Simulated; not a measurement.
# How long does CCSDT(Q) take for GeO2?

GeO2 has 3 atoms, and is taken here as neutral and with spin multiplicity 1. A run at the CCSDT(Q)/cc-pVTZ level (103 basis functions) took 21 s, on one NVIDIA H100 GPU and 2 threads of an AMD EPYC 7R13 (Zen 3).

Neighbour distances: Ge–O 1.67 Å, O–O 1.29 Å. Single points, run with an electronic-structure code.

| Method | Basis | Energy (hartree) | Correlation energy (hartree) | Wall time | Hardware | Notes |
| --- | --- | --- | --- | --- | --- | --- |
| LDA | cc-pVDZ (55 functions) | −2223.08787 | – | 0.87 s | 1 thread, Arm Neoverse V2 | unrestricted |
| PBE | cc-pVDZ (55 functions) | −2226.84495 | – | 1.9 s | 1 thread, Arm Neoverse V2 | unrestricted |
| r²SCAN | cc-pVDZ (55 functions) | −2227.20852 | – | 11 s | 1 thread, Arm Neoverse V2 | unrestricted |
| HF | cc-pVDZ (55 functions) | −2224.90230 | – | 4.3 s | 1 thread, Arm Neoverse V2 | unrestricted |
| HSE06 | cc-pVDZ (55 functions) | −2226.85408 | – | 6.5 s | 1 thread, Arm Neoverse V2 | unrestricted |
| PBE0 | cc-pVDZ (55 functions) | −2226.85853 | – | 6.0 s | 1 thread, Arm Neoverse V2 | unrestricted |
| ωB97M-V | cc-pVDZ (55 functions) | −2227.11890 | – | 26 s | 1 thread, Arm Neoverse V2 | unrestricted |
| B2PLYP | cc-pVDZ (55 functions) | −2226.73318 | – | 16 s | 1 thread, Arm Neoverse V2 | 16 frozen orbitals; unrestricted |
| RPA@PBE | cc-pVDZ (55 functions) | −2225.54066 | −0.73794 | 6.0 s | 1 thread, Arm Neoverse V2 | 16 frozen orbitals; unrestricted |
| CCSD(T) | cc-pVDZ (55 functions) | −2225.37801 | −0.51323 | 1.4 s | 1 thread, Arm Neoverse V2 | 16 frozen orbitals; unrestricted; no search from other starts |
| CCSDT(Q) | cc-pVDZ (55 functions) | −2225.38945 | −0.52465 | 16 s | 1 thread, Arm Neoverse V2 | 16 frozen orbitals |
| CCSDT(Q) | cc-pVTZ (103 functions) | −2225.63011 | −0.63807 | 21 s | 1 × NVIDIA H100 + 2 threads, AMD EPYC 7R13 (Zen 3) | 16 frozen orbitals |

No ratio to PBE/cc-pVDZ is drawn for the higher levels, because of different hardware or settings or searches for a lower state. ⟨S²⟩ of the unrestricted determinant reaches 0.93, against 0.00 for a pure spin state. The T1 diagnostic reaches 0.072, so coupled cluster is less dependable here than usual.

Another geometry was used too. Neighbour distances: Ge–O 1.86 Å, O–O 1.32 Å. Single points, run with an electronic-structure code. Settings: cc-pVDZ (55 functions). Each run used 1 thread of an Arm Neoverse V1.

| Method | Energy (hartree) | Correlation energy (hartree) | Wall time | Notes |
| --- | --- | --- | --- | --- |
| PBE | −2226.82469 | – | 18 s | unrestricted |
| MP2 | −2225.32284 | −0.48302 | 0.27 s | 16 frozen orbitals; no search from other starts; density fitting |

No ratio is drawn from the two times, since the runs differ in settings. ⟨S²⟩ of the unrestricted determinant reaches 0.46, against 0.00 for a pure spin state.

The CCSDT(Q)/cc-pVTZ run was launched with `dft run in.yaml --threads 2 --pin off --events-out ev --progress --plain --max-ram 24576MiB --backend cuda --devices 0, --max-vram 18GiB`.

Each time is the wall time of a single run on a host shared with other jobs, which makes it rough. Other jobs may have used the GPU too. The program was a development build of December 2026, and later builds may differ in speed. Unless noted, its times include a search for a lower state from other starts. Results belong to these settings; their convergence is not shown here.
